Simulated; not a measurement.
# TaCuN2: results and run times by method

The system is a crystal of composition TaCuN2. A run at the r²SCAN level (4 atoms, 12×12×6 k mesh) finished in 23 s, on 1 thread of an Arm Neoverse V1. Every run below took under a minute.

Cell: 4 atoms, space group P-6m2, edges of 3.074, 3.074 and 6.053 Å, angles of 90°, 90° and 120°, 12.38 Å³ per atom. Single points with forces and stress, run with an electronic-structure code. Each one ran with 1 thread of an Arm Neoverse V1.

| Method | Basis | k mesh | Gap (eV) | Pressure (GPa) | Largest force (eV/Å) | Wall time | Notes |
| --- | --- | --- | --- | --- | --- | --- | --- |
| PBE | PAW, 420 eV | 6×6×4 | none | −0.1 | 0.012 | 14 s | spin-polarised; also populations |
| r²SCAN | PAW, 500 eV | 12×12×6 | none | −4.1 | 0.090 | 23 s | no spin polarisation |

No ratio is drawn from the two times, since the runs differ in settings.

The r²SCAN run was launched with `dft run input.yaml --threads 1 --pin off --max-ram 2560MiB --backend cpu --events-out ev --progress --plain --runs-dir out`.

Times are wall-clock times, each measured once on a host shared with other jobs, which makes it rough. The program was a development build of December 2026, and later builds may differ in speed. Some runs may not have reached the lowest state. The results hold for the settings shown, and need not be converged.
